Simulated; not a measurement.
# The cost of calculations on ZnBH2Cl

ZnBH2Cl (SMILES Cl[BH][ZnH]) has 5 atoms, and is taken here as neutral and with spin multiplicity 1. A run at the CCSD(T)/def2-TZVPP level (165 basis functions) took 33 s, on 2 threads of an Arm Neoverse V1. Every run below took under a minute.

Neighbour distances: Zn–B 2.08 Å, B–Cl 1.75 Å, Zn–H 1.55 Å, B–H 1.20 Å. Single points, run with an electronic-structure code. Hardware for each run: 2 threads of an Arm Neoverse V1.

| Method | Basis | Energy (hartree) | Correlation energy (hartree) | HOMO–LUMO gap (eV) | Dipole (D) | Wall time | Notes |
| --- | --- | --- | --- | --- | --- | --- | --- |
| LDA | def2-TZVPP (165 functions) | −2260.97720 | – | 2.47 | – | 1.1 s |  |
| revPBE-D4 | def2-TZVPP (165 functions) | −2265.46044 | – | 2.67 | – | 1.7 s |  |
| B97M-V | def2-TZVPP (165 functions) | −2265.19741 | – | 3.10 | – | 8.5 s |  |
| r²SCAN-D4 | def2-TZVPP (165 functions) | −2265.59656 | – | 3.10 | 0.53 | 4.7 s | also forces |
| HSE06-D4 | def2-TZVPP (165 functions) | −2265.21155 | – | 3.86 | – | 2.9 s |  |
| PBE0-D4 | def2-TZVPP (165 functions) | −2265.22326 | – | 4.64 | – | 2.5 s |  |
| ωB97X-V | def2-TZVPP (165 functions) | −2265.41709 | – | 9.02 | – | 6.5 s |  |
| PBE-QIDH | def2-TZVPP (165 functions) | −2264.88415 | – | – | – | 4.4 s | 15 frozen orbitals |
| MP2 | def2-QZVPP (287 functions) | −2264.07908 | −0.86277 | – | – | 12 s | 15 frozen orbitals |
| RPA@PBE | def2-TZVPP (165 functions) | −2264.25734 | −1.15613 | – | – | 3.8 s | 15 frozen orbitals |
| CCSD(T) | def2-TZVPP (165 functions) | −2263.97502 | −0.81367 | – | – | 33 s | 15 frozen orbitals |

At the same numerical settings on the same kind of machine, PBE-QIDH/def2-TZVPP took about 3.8 times as long as LDA/def2-TZVPP, RPA@PBE/def2-TZVPP about 3.3 times and CCSD(T)/def2-TZVPP about 28 times. No ratio to LDA/def2-TZVPP is drawn for r²SCAN-D4/def2-TZVPP or MP2/def2-QZVPP, since the runs differ in settings.

The CCSD(T)/def2-TZVPP run was launched with `dft run in.yaml --threads 2 --pin off --events-out ev --progress --plain --max-ram 4352MiB`.

Each time is the wall time of a single run on a shared host, where other jobs can slow it. The times of the program are those of a development build of December 2026. Unless noted, its times include a search for a lower state from other starts. Results belong to these settings; their convergence is not shown here.
